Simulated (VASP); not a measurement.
# Gd2SO2 at 2 levels of theory: results, times and hardware

The system is a slab of composition Gd2SO2. A run at the r²SCAN level (5 atoms, 5×3×1 k mesh) finished in 96 min in VASP, with 1 MPI rank on an Intel Xeon.

Cell: 5 atoms, edges of 3.719, 7.245 and 11.014 Å, angles of 90°, 90° and 76.3°. Single points with forces, stress and populations, run with VASP 6.6.1. Settings: a 5×3×1 k mesh; spin-polarised.

| Method | Basis | Gap (eV) | Largest force (eV/Å) | Net moment (μB) | Wall time | Hardware |
| --- | --- | --- | --- | --- | --- | --- |
| LDA | PAW (Gd, O, S), 520 eV | none | 5.653 | 13.37 | 41 min | 1 MPI rank, Intel Xeon Platinum 8375C (Ice Lake) |
| r²SCAN | PAW (Gd, O, S), 800 eV | 0.17 | 5.343 | 13.98 | 96 min | 1 MPI rank, Intel Xeon |

No ratio is drawn from the two times, since the runs differ in hardware and settings. The forces show that the atoms are well away from equilibrium. The time of r²SCAN includes a first step with PBE, which took 67 min.

Each step of the r²SCAN run was launched with `mpirun -np 1 vasp_std > vasp.out`.

Times are wall-clock times, each measured once on a host shared with other jobs, which makes it rough. Gaps lie between the cell's highest filled and lowest empty level on the k mesh. The 5×3×1 mesh is coarse, and a denser one would cost more. The results hold for the settings shown, and need not be converged.
